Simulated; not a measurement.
# Timings for C6H7FS: r²SCAN, CCSD(T) and more

C6H7FS (SMILES FCC(=S)C1=CCC1) has 15 atoms, and is taken here as neutral and with spin multiplicity 1. A run at the CCSD(T)/def2-SVP level (151 basis functions) finished in 44 s, on 4 threads of an Arm Neoverse V1. Every run below took under a minute.

Neighbour distances: C–S 1.65 Å, C–F 1.38 Å, C–C 1.36 to 1.57 Å, C–H 1.09 to 1.10 Å. Single points, run with an electronic-structure code. Each one ran with 4 threads of an Arm Neoverse V1.
- MP2 (def2-TZVPP, 357 functions; 12 frozen orbitals): 14 s; energy −729.69992 hartree, correlation energy −1.39040 hartree
- CCSD(T) (def2-SVP, 151 functions; 12 frozen orbitals): 44 s; energy −729.01449 hartree, correlation energy −1.21955 hartree

No ratio is drawn from the two times, since the runs differ in settings.

Another geometry was used too. Neighbour distances: C–S 1.64 Å, C–F 1.37 Å, C–C 1.36 to 1.55 Å, C–H 1.07 to 1.10 Å. Single point, run with an electronic-structure code. Settings: def2-SVP (151 functions); no search from other starts. r²SCAN-D4 took 2.2 s on 4 threads of an Arm Neoverse V1. Result: energy −730.23293 hartree.

The CCSD(T)/def2-SVP run was launched with `dft run input.yaml --threads 4 --pin off --max-ram 7830MiB --events-out events.jsonl --progress --plain --runs-dir runs`.

Each time is the wall time of a single run on a host shared with other jobs, which makes it rough. The times of the program are those of a development build of December 2026. Unless noted, its times include a search for a lower state from other starts. The results hold for the settings shown, and need not be converged.
